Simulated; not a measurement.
# How long does B3LYP take for B2NH2?

B2NH2 has 5 atoms, and is taken here as neutral and with spin multiplicity 2. A run at the B3LYP-D4/def2-TZVPP level (121 basis functions) took 18 s, on 2 threads of an Intel Xeon Platinum 8259CL (Cascade Lake). Every run below took under a minute.

Neighbour distances: B–N 1.36 Å, B–B 1.61 Å, N–H 1.01 Å. Single points, run with an electronic-structure code. Settings: def2-TZVPP (121 functions); unrestricted. Hardware for each run: 2 threads of an Intel Xeon Platinum 8259CL (Cascade Lake).

| Method | Energy (hartree) | Wall time |
| --- | --- | --- |
| PBE-D4 | −105.38256 | 11 s |
| r²SCAN-D4 | −105.47080 | 27 s |
| B3LYP-D4 | −105.54455 | 18 s |
| PBE0-D4 | −105.39526 | 18 s |
| ωB97M-V | −105.47909 | 27 s |

No ratio to PBE-D4 is drawn for the higher levels, because of searches for a lower state. ⟨S²⟩ of the unrestricted determinant reaches 1.57, against 0.75 for a pure spin state.

The B3LYP-D4 run was launched with `dft run in.yaml --threads 2 --pin off --events-out ev --progress --plain --max-ram 4352MiB`.

Each time is the wall time of a single run on a host shared with other jobs, which makes it rough. The times of the program are those of a development build of December 2026. Unless noted, its times include a search for a lower state from other starts. Results belong to these settings; their convergence is not shown here.
